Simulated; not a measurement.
# What LDA and CCSD(T) cost for SnSi6N3H19

SnSi6N3H19 (SMILES [SiH3][N]([SiH3])[SnH]([N]([SiH3])[SiH3])[N]([SiH3])[SiH3]) has 29 atoms, and is taken here as neutral and with spin multiplicity 1. A run at the CCSD(T)/def2-TZVPP level (661 basis functions) took 1.9 min, on one NVIDIA H100 GPU and 11 threads of an AMD EPYC 7R13 (Zen 3). Every run below took under five minutes.

Neighbour distances: Sn–N 2.02 Å, Si–N 1.73 Å, Sn–H 1.70 Å, Si–H 1.49 Å. Single points, run with an electronic-structure code. Settings: core potential. Hardware for each run: one NVIDIA H100 GPU and 11 threads of an AMD EPYC 7R13 (Zen 3).

| Method | Basis | Energy (hartree) | Correlation energy (hartree) | HOMO–LUMO gap (eV) | Dipole (D) | Wall time | Notes |
| --- | --- | --- | --- | --- | --- | --- | --- |
| LDA | def2-TZVPP (661 functions) | −2118.41216 | – | 4.15 | – | 4.2 s |  |
| revPBE-D4 | def2-TZVPP (661 functions) | −2126.89297 | – | 4.39 | – | 6.0 s |  |
| B97M-V | def2-TZVPP (661 functions) | −2126.74622 | – | 4.91 | – | 5.5 s |  |
| r²SCAN-D4 | def2-TZVPP (661 functions) | −2127.04129 | – | 4.87 | 0.91 | 4.7 s | also forces |
| HSE06-D4 | def2-TZVPP (661 functions) | −2126.24423 | – | 5.75 | – | 4.9 s |  |
| PBE0-D4 | def2-TZVPP (661 functions) | −2126.29781 | – | 6.52 | – | 5.5 s |  |
| r²SCANh-D4 | def2-TZVPP (661 functions) | −2127.01478 | – | 5.67 | – | 4.8 s |  |
| PBE-QIDH | def2-TZVPP (661 functions) | −2125.55837 | – | – | – | 6.5 s | 37 frozen orbitals |
| MP2 | def2-QZVPP (1243 functions) | −2123.76737 | −2.04616 | – | – | 12 s | 37 frozen orbitals |
| RPA@PBE | def2-TZVPP (661 functions) | −2124.48743 | −3.00485 | – | – | 9.0 s | 37 frozen orbitals |
| CCSD(T) | def2-TZVPP (661 functions) | −2123.57653 | −1.92276 | – | – | 1.9 min | 37 frozen orbitals |

No ratio to LDA/def2-TZVPP is drawn for the higher levels, because of different settings or a GPU on a shared host.

The CCSD(T)/def2-TZVPP run was launched with `dft run in.yaml --threads 11 --pin off --events-out ev --progress --plain --max-ram 174080MiB --backend cuda --devices 0, --max-vram 75GiB`.

Each time is the wall time of a single run on a shared host, where other jobs can slow it. The program was a development build of December 2026, and later builds may differ in speed. Unless noted, its times include a search for a lower state from other starts. The results hold for the settings shown, and need not be converged.
